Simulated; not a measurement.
The cost of calculations on MgSiH

MgSiH has 3 atoms, and is taken here as neutral and with spin multiplicity 2. A run at the CCSD(T)/def2-QZVPP level (163 basis functions) took 89 s, on 4 threads of an Arm Neoverse V1. Every run below took under five minutes.

Neighbour distances: Mg–Si 2.54 Å, Si–H 1.55 Å. The geometry need not be a minimum. Single points, run with an electronic-structure code.

Method          Basis                       Energy (hartree)  Correlation energy (hartree)  Wall time  Hardware                         Notes
BLYP            def2-QZVPP (163 functions)  −490.12634        –                             14 s       1 thread, Arm Neoverse V1        unrestricted
PBE             def2-QZVPP (163 functions)  −489.84478        –                             12 s       1 thread, Arm Neoverse V1        unrestricted
B97M-V          def2-QZVPP (163 functions)  −489.99336        –                             45 s       1 thread, Arm Neoverse V1        unrestricted
r²SCAN          def2-QZVPP (163 functions)  −490.05577        –                             59 s       1 thread, Arm Neoverse V1        unrestricted
HF              def2-QZVPP (163 functions)  −489.07924        –                             28 s       1 thread, Arm Neoverse V1        unrestricted
B3LYP           def2-QZVPP (163 functions)  −490.15607        –                             18 s       1 thread, Arm Neoverse V1        unrestricted
PBE0            def2-QZVPP (163 functions)  −489.88341        –                             11 s       1 thread, Arm Neoverse V1        unrestricted
ωB97M-V         def2-QZVPP (163 functions)  −490.07198        –                             37 s       1 thread, Arm Neoverse V1        unrestricted
B2PLYP          def2-QZVPP (163 functions)  −489.87285        –                             20 s       1 thread, Arm Neoverse V1        10 frozen orbitals; unrestricted
MP2             def2-mTZVP (39 functions)   −489.94082        −0.08820                      0.81 s     1 thread, Intel Xeon at 2.6 GHz  10 frozen orbitals; restricted open-shell; density fitting; scalar-relativistic; also forces
RPA@PBE         6-31G (28 functions)        −489.12348        −0.14837                      3.6 s      1 thread, Arm Neoverse V1        10 frozen orbitals; unrestricted
SC-NEVPT2(3,3)  6-31G (28 functions)        −489.05863        –                             0.63 s     1 thread, Arm Neoverse V1        frozen core; restricted open-shell
CCSD(T)         def2-QZVPP (163 functions)  −489.23650        −0.15725                      89 s       4 threads, Arm Neoverse V1       10 frozen orbitals; unrestricted
CCSDT(Q)        6-31G (28 functions)        −489.08006        −0.09436                      5.5 s      1 thread, Arm Neoverse V1        10 frozen orbitals; restricted open-shell
CCSDTQ          6-31G (28 functions)        −489.08009        −0.09439                      23 s       1 thread, Arm Neoverse V1        10 frozen orbitals; restricted open-shell
full CI         6-31G (28 functions)        −489.08010        –                             12 s       1 thread, Arm Neoverse V1        10 frozen orbitals; restricted open-shell

No ratio to PBE/def2-QZVPP is drawn for the higher levels, because of different hardware or settings or searches for a lower state. ⟨S²⟩ of the unrestricted determinant reaches 1.48, against 0.75 for a pure spin state. The T1 diagnostic reaches 0.093, so coupled cluster is less dependable here than usual.

The CCSD(T)/def2-QZVPP run was launched with:
    dft run in.yaml --threads 4 --pin off --events-out ev --progress --plain --max-ram 9574MiB

Times are wall-clock times, each measured once on a shared host, where other jobs can slow it. The program was a development build of December 2026, and later builds may differ in speed. Unless noted, its times include a search for a lower state from other starts. The results hold for the settings shown, and need not be converged.
